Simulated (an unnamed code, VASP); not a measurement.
# The cost of calculations on Pb2H

The system is a crystal of composition Pb2H. A relaxation of cell and atoms at the r²SCAN level (3 atoms, 12×12×4 k mesh) finished in 51 s in the unnamed code, on 1 thread of an AMD EPYC 9R45 (Zen 5).

Starting cell: 3 atoms, space group P-3m1, edges of 2.764, 2.764 and 4.602 Å, angles of 90°, 90° and 120°, 10.15 Å³ per atom. Relaxation of cell and atoms, run with the unnamed code. Settings: plane waves to 500 eV with PAW; a 12×12×4 k mesh; no spin polarisation. r²SCAN took 51 s on 1 thread of an AMD EPYC 9R45 (Zen 5). Result: relaxed volume 21.97 Å³/atom, no gap.

Starting cell: 3 atoms, space group P-3m1, edges of 4.642, 4.642 and 3.416 Å, angles of 90°, 90° and 120°, 21.25 Å³ per atom. Relaxation of cell and atoms, computed with VASP 6.6.1. Settings: plane waves to 600 eV with PAW (H, Pb_d); a 7×7×8 k mesh; no spin polarisation; PBE. Result: relaxed volume 24.13 Å³/atom, no gap.

The r²SCAN run was launched with `dft run input.yaml --threads 1 --pin off --max-ram 2560MiB --backend cpu --events-out ev --progress --plain --runs-dir out`.

Times are wall-clock times, each measured once on a shared host, where other jobs can slow it. The unnamed code was a development build of December 2026, and later builds may differ in speed. Results belong to these settings; their convergence is not shown here.
